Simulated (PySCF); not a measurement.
# C5H11BO2: results and run times by method

C5H11BO2 (SMILES CC(C)C1COBO1) has 19 atoms, and is taken here as neutral and with spin multiplicity 1. A run at the PBE0/def2-SVPD level (254 basis functions) finished in 46 s in PySCF, on 1 thread of an Intel Xeon at 2.7 GHz. Every run below took under five minutes.

Neighbour distances include: C–O 1.42 to 1.43 Å, B–O 1.36 Å, C–C 1.52 to 1.55 Å, C–H 1.10 Å. NMR calculation, computed with PySCF 2.14.0 (with in-house routines). Settings: pcSseg-1 (191 functions); density fitting; continuum solvent, chloroform. ωB97X-D took 61 s on 1 thread of an Intel Xeon at 2.7 GHz. Result: mean C shielding 142.4 ppm, mean H shielding 29.27 ppm, HOMO–LUMO gap 12.64 eV.

The geometry is the same as above. Single point, run with PySCF 2.14.0 (with in-house routines). Settings: def2-SVPD (254 functions); density fitting; continuum solvent, chloroform. PBE0 took 46 s on 1 thread of an Intel Xeon at 2.7 GHz. Result: energy −371.86543 hartree, HOMO–LUMO gap 8.55 eV, dipole 2.98 D.

Each time is the wall time of a single run on a host shared with other jobs, which makes it rough. The results hold for the settings shown, and need not be converged.
